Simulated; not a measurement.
# What HF and r²SCAN cost for CH4FN2

CH4FN2 (SMILES [NH-][NH2+][CH-]F) has 8 atoms, and is taken here with a charge of −1 and with spin multiplicity 1. A run at the r²SCAN-D4/def2-SVPD level (115 basis functions) needed 1.5 s, on 2 threads of an Arm Neoverse V1.

Neighbour distances include: C–F 1.49 Å, N–N 1.41 Å, C–N 1.52 Å, N–H 1.03 to 1.06 Å. Single points, computed with an electronic-structure code. Hardware for each run: 2 threads of an Arm Neoverse V1.
- r²SCAN-D4 (def2-SVPD, 115 functions; no search from other starts): 1.5 s; energy −249.41794 hartree
- HF (STO-3G, 24 functions): 0.08 s; energy −244.87540 hartree

No cost ratio is given, since the runs differ in settings.

The r²SCAN-D4/def2-SVPD run was launched with `dft run input.yaml --threads 2 --pin off --max-ram 4350MiB --events-out events.jsonl --progress --plain --runs-dir runs`.

Each time is the wall time of a single run on a host shared with other jobs, which makes it rough. The times of the program are those of a development build of December 2026. Unless noted, its times include a search for a lower state from other starts. Results belong to these settings; their convergence is not shown here.
